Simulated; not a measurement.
# VSi47C48: results and run times by method

The system is a supercell of composition VSi47C48. A run at the HSE06 level (96 atoms, 1×1×1 shifted k mesh) finished in 48 s, on one NVIDIA H100 GPU and 4 threads of an AMD EPYC 7R13 (Zen 3), building on an earlier run. Every run below took under a minute.

Cell: 96 atoms, edges of 10.718, 10.718 and 10.129 Å, angles of 90°, 90° and 120°, 10.50 Å³ per atom. Single points with forces, run with an electronic-structure code. Settings: a 1×1×1 shifted k mesh; spin-polarised; total moment held. Each run used one NVIDIA H100 GPU and 4 threads of an AMD EPYC 7R13 (Zen 3).

| Method | Basis | Gap (eV) | Largest force (eV/Å) | Net moment (μB) | Wall time | Notes |
| --- | --- | --- | --- | --- | --- | --- |
| PBE | PAW (an earlier set), 420 eV | 0.17 | 0.008 | 1.00 | 2.6 s | started from an earlier run |
| r²SCAN | PAW (an earlier set), 500 eV | 0.70 | 0.129 | 1.00 | 3.1 s |  |
| HSE06 | PAW (an earlier set), 420 eV | – | 0.062 | – | 48 s | started from an earlier run; also populations, field gradients and analysis of states |

No ratio to PBE is drawn for r²SCAN or HSE06, since the runs differ in settings. At one k point in this cell, the results of HSE06 may be off.

Times are wall-clock times, each measured once on a shared host, where other jobs can slow it. Other jobs may have used the GPU too. The program was a development build of December 2026, and later builds may differ in speed. With spin, its times can include a search for a lower state. Gaps lie between the cell's highest filled and lowest empty level on the k mesh. Some runs may not have reached the lowest state. Results belong to these settings; their convergence is not shown here.
